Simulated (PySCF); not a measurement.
# Timings for C6H5F3: B3LYP and PBE0

C6H5F3 (SMILES C#CC(C)C(F)=C(F)F) has 14 atoms, and is taken here as neutral and with spin multiplicity 1. A TDDFT calculation at the PBE0/def2-SVPD level (229 basis functions) finished in 32 s in PySCF, on 1 thread of an Arm Neoverse V2.

Neighbour distances: C–F 1.33 to 1.35 Å, C–C 1.20 to 1.54 Å, C–H 1.05 to 1.10 Å. TDDFT calculation with polarisability, computed with PySCF 2.14.0 (with in-house routines). Settings: def2-SVPD (229 functions); density fitting. PBE0 (6 singlets and 2 triplets) took 32 s on 1 thread of an Arm Neoverse V2. Result: lowest singlet excitation 6.53 eV, HOMO–LUMO gap 7.59 eV.

Another geometry was used too. Neighbour distances: C–F 1.31 to 1.34 Å, C–C 1.21 to 1.54 Å, C–H 1.07 to 1.10 Å. TDDFT calculation with polarisability, computed with PySCF 2.14.0 (with in-house routines). Settings: def2-SVPD (229 functions); density fitting; continuum solvent, acetone. B3LYP (6 singlets) took 37 s on 1 thread of an Intel Xeon Platinum 8488C (Sapphire Rapids). Result: lowest singlet excitation 6.33 eV, HOMO–LUMO gap 7.10 eV.

Times are wall-clock times, each measured once on a shared host, where other jobs can slow it. Results belong to these settings; their convergence is not shown here.
